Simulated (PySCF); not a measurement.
# C7H8O: results and run times by method

C7H8O (SMILES CC(=O)C#CC1CC1) has 16 atoms, and is taken here as neutral and with spin multiplicity 1. An NMR calculation at the PBE0/pcSseg-1 level (176 basis functions) needed 34 s in PySCF, on 1 thread of an Intel Xeon Platinum 8259CL (Cascade Lake). Every run below took under a minute.

Neighbour distances: C–O 1.21 Å, C–C 1.21 to 1.51 Å, C–H 1.08 to 1.09 Å. NMR calculations, computed with PySCF 2.14.0 (with in-house routines). Settings: density fitting. Hardware for each run: 1 thread of an Intel Xeon Platinum 8259CL (Cascade Lake).

| Method | Basis | Mean C shielding (ppm) | Mean H shielding (ppm) | HOMO–LUMO gap (eV) | Wall time | Notes |
| --- | --- | --- | --- | --- | --- | --- |
| HCTH407 | pcSseg-1 (176 functions) | 122.7 | 30.17 | 3.58 | 52 s | also field gradients and a triplet excitation |
| B3LYP | pcSseg-0 (88 functions) | 125.1 | 31.59 | 5.64 | 27 s |  |
| PBE0 | pcSseg-1 (176 functions) | 124.0 | 30.21 | 6.17 | 34 s | also field gradients |

No ratio to HCTH407/pcSseg-1 is drawn for B3LYP/pcSseg-0 or PBE0/pcSseg-1, since the runs differ in settings.

Each time is the wall time of a single run on a host shared with other jobs, which makes it rough. The results hold for the settings shown, and need not be converged.
